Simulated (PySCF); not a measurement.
# How long does PBE0 take for C5H13GaOS?

C5H13GaOS (SMILES CSC1CC[O+]([GaH3-])C1) has 21 atoms, and is taken here as neutral and with spin multiplicity 1. An NMR calculation at the PBE0/pcSseg-1 level (232 basis functions) took 43 s in PySCF, on 1 thread of an Arm Neoverse V2. Every run below took under a minute.

Neighbour distances include: Ga–O 2.13 Å, C–S 1.80 to 1.81 Å, C–O 1.43 Å, C–C 1.52 to 1.54 Å. NMR calculations, run with PySCF 2.14.0 (with in-house routines). Settings: pcSseg-1 (232 functions); density fitting. Hardware for each run: 1 thread of an Arm Neoverse V2.

| Method | Mean C shielding (ppm) | Mean H shielding (ppm) | HOMO–LUMO gap (eV) | Wall time | Notes |
| --- | --- | --- | --- | --- | --- |
| PBE0 | 133.7 | 27.98 | 6.74 | 43 s | continuum solvent, chloroform; also field gradients |
| ωB97X-D | 134.2 | 28.17 | 10.51 | 53 s |  |

No ratio is drawn from the two times, since the runs differ in settings.

Each time is the wall time of a single run on a host shared with other jobs, which makes it rough. Results belong to these settings; their convergence is not shown here.
